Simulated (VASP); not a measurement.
# Timings for Mg16Ge7As: PBE and r²SCAN

The system is a supercell of composition Mg16Ge7As with a charge of +1 per cell. A run at the r²SCAN level (24 atoms, 3×3×3 k mesh) needed 15 min in VASP, with 1 MPI rank on an Intel Xeon 6975P-C (Granite Rapids).

Cell: 24 atoms, edges of 9.020 Å, angles of 60°, 21.62 Å³ per atom. Single points with forces and stress, computed with VASP 6.6.1. Settings: plane waves to 520 eV with PAW (As, Ge_d, Mg); a 3×3×3 k mesh; no spin polarisation.

| Method | Largest force (eV/Å) | Wall time | Hardware | Notes |
| --- | --- | --- | --- | --- |
| PBE | 0.008 | 6.2 min | 1 MPI rank, Intel Xeon Platinum 8375C (Ice Lake) | also fields on a grid |
| r²SCAN | 0.031 | 15 min | 1 MPI rank, Intel Xeon 6975P-C (Granite Rapids) | also field gradients |

No ratio is drawn from the two times, since the runs differ in hardware and settings. The time of r²SCAN includes a first step with PBE, which took 2.7 min.

Each step of the r²SCAN run was launched with `mpirun -np 1 vasp_std > vasp.out`.

Times are wall-clock times, each measured once on a shared host, where other jobs can slow it. Results belong to these settings; their convergence is not shown here.
